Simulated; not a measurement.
# Timings for TiB2: LDA, r²SCAN and more

The system is a periodic cell of composition TiB2. A run at the r²SCAN level (36 atoms, 3×2×2 k mesh) needed 10 s, on 8 threads of an Arm Neoverse N1. Every run below took under a minute.

Cell: 36 atoms, space group P6/mmm, edges of 6.064, 9.095 and 6.448 Å, angles of 90°, 90° and 120°, 8.55 Å³ per atom. Single points with forces and stress, computed with an electronic-structure code. Settings: a 3×2×2 k mesh; no spin polarisation. Hardware for each run: 8 threads of an Arm Neoverse N1.

| Method | Basis | Gap (eV) | Pressure (GPa) | Wall time |
| --- | --- | --- | --- | --- |
| LDA | PAW (an earlier set), 420 eV | none | −11.3 | 4.8 s |
| PBEsol | PAW (an earlier set), 420 eV | none | −5.2 | 5.0 s |
| r²SCAN | PAW (an earlier set), 500 eV | none | −1.1 | 10 s |

No ratio to LDA is drawn for r²SCAN, since the runs differ in settings.

The r²SCAN run was launched with `dft run input.yaml --threads 8 --pin off --max-ram 19783MiB --backend cpu --events-out ev --progress --plain --runs-dir out`.

Times are wall-clock times, each measured once on a host shared with other jobs, which makes it rough. The program was a development build of December 2026, and later builds may differ in speed. The 3×2×2 mesh is coarse, and a denser one would cost more. Results belong to these settings; their convergence is not shown here.
